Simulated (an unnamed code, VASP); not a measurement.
# What PBE and r²SCAN cost for NiC53

The system is a supercell of composition NiC53 with a charge of −2 per cell. A run at the r²SCAN level (54 atoms, 3×3×3 k mesh) took 9.2 min in VASP, with 4 MPI ranks on an Intel Xeon Platinum 8488C (Sapphire Rapids).

Starting cell: 54 atoms, edges of 7.566 Å, angles of 60°, 5.67 Å³ per atom. Relaxation of the atoms, run with the unnamed code. Further output: populations and field gradients. Settings: plane waves to 420 eV with PAW; a 3×3×3 k mesh; spin-polarised; PBE. Result: no gap, net moment 0.61 μB.

Cell: 54 atoms, edges of 7.566 Å, angles of 60°, 5.67 Å³ per atom. Its atoms' positions may differ from those above. Single point with forces, stress, populations and field gradients, computed with VASP 6.6.1. Settings: plane waves to 580 eV with PAW (C, Ni); a 3×3×3 k mesh; spin-polarised. r²SCAN took 9.2 min with 4 MPI ranks on an Intel Xeon Platinum 8488C (Sapphire Rapids). Result: no gap, largest force 0.258 eV/Å, net moment 1.19 μB.

The time of r²SCAN includes a first step with PBE, which took 3.5 min.

Each step of the r²SCAN run was launched with `mpirun -np 4 vasp_std > vasp.out`.

Times are wall-clock times, each measured once on a host shared with other jobs, which makes it rough. The unnamed code was a development build of December 2026. The results hold for the settings shown, and need not be converged.
